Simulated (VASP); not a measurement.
# The cost of calculations on B32SnAs31

The system is a supercell of composition B32SnAs31 with a charge of +1 per cell. A run at the HSE06 level (64 atoms, 1×1×1 shifted k mesh) took 18 min in VASP, with 1 MPI rank on an Intel Xeon.

Cell: 64 atoms, edges of 9.536 Å, angles of 90°, 13.55 Å³ per atom. Single points with forces and stress, run with VASP 6.6.1. Settings: plane waves to 420 eV with PAW (As, B, Sn_d); a 1×1×1 shifted k mesh; no spin polarisation; symmetry off. Hardware for each run: 1 MPI rank on an Intel Xeon.

| Method | Largest force (eV/Å) | Wall time | Notes |
| --- | --- | --- | --- |
| PBEsol | 0.227 | 3.1 min | also fields on a grid |
| HSE06 | 0.250 | 18 min | PRECFOCK = Fast |

No cost ratio is given, since the runs differ in settings. The time of HSE06 includes a first step with PBE, which took 3.1 min.

Each step of the HSE06 run was launched with `mpirun -np 1 vasp_std > vasp.out`.

Each time is the wall time of a single run on a shared host, where other jobs can slow it. The results hold for the settings shown, and need not be converged.
